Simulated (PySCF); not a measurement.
# C5H7FO: results and run times by method

C5H7FO (SMILES C=CC(=O)CCF) has 14 atoms, and is taken here as neutral and with spin multiplicity 1. An NMR calculation at the PBE0/pcSseg-1 level (154 basis functions) needed 14 s in PySCF, on 1 thread of an Arm Neoverse V2.

Neighbour distances: C–F 1.37 Å, C–O 1.21 Å, C–C 1.33 to 1.52 Å, C–H 1.08 to 1.09 Å. NMR calculations, computed with PySCF 2.14.0 (with in-house routines). Settings: pcSseg-1 (154 functions); density fitting. Each one ran with 1 thread of an Arm Neoverse V2.

| Method | Mean C shielding (ppm) | Mean H shielding (ppm) | HOMO–LUMO gap (eV) | Wall time | Notes |
| --- | --- | --- | --- | --- | --- |
| LDA | 54.9 | 25.90 | 3.13 | 7.3 s | continuum solvent, cyclohexane |
| PBE0 | 64.5 | 26.58 | 5.77 | 14 s | also field gradients |

No cost ratio is given, since the runs differ in settings.

Times are wall-clock times, each measured once on a shared host, where other jobs can slow it. The results hold for the settings shown, and need not be converged.
